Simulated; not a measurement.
# C5H5BrS at 3 levels of theory: results, times and hardware

C5H5BrS (SMILES SC1=C(Br)C=CC1) has 12 atoms, and is taken here as neutral and with spin multiplicity 1. A run at the CCSD(T)/def2-SVP level (145 basis functions) needed 50 s, on 2 threads of an Intel Xeon at 2.7 GHz. Every run below took under a minute.

Neighbour distances include: C–Br 1.87 Å, C–S 1.74 Å, C–C 1.35 to 1.50 Å, S–H 1.35 Å. Single points, computed with an electronic-structure code. Each one ran with 2 threads of an Intel Xeon at 2.7 GHz.
- MP2 (def2-TZVPP, 315 functions; 19 frozen orbitals): 20 s; energy −3163.48660 hartree, correlation energy −1.25195 hartree
- CCSD(T) (def2-SVP, 145 functions; 19 frozen orbitals): 50 s; energy −3162.67763 hartree, correlation energy −1.10898 hartree

No cost ratio is given, since the runs differ in settings.

Another geometry was used too. Neighbour distances include: C–Br 1.89 Å, C–S 1.75 Å, C–C 1.34 to 1.50 Å, S–H 1.33 Å. Single point, computed with an electronic-structure code. Settings: def2-SVP (145 functions); no search from other starts. r²SCAN-D4 took 2.9 s on 2 threads of an Intel Xeon at 2.7 GHz. Result: energy −3165.12811 hartree, HOMO–LUMO gap 3.42 eV.

The CCSD(T)/def2-SVP run was launched with `dft run input.yaml --threads 2 --pin off --max-ram 5220MiB --events-out events.jsonl --progress --plain --runs-dir runs`.

Each time is the wall time of a single run on a host shared with other jobs, which makes it rough. The times of the program are those of a development build of December 2026. Unless noted, its times include a search for a lower state from other starts. The results hold for the settings shown, and need not be converged.
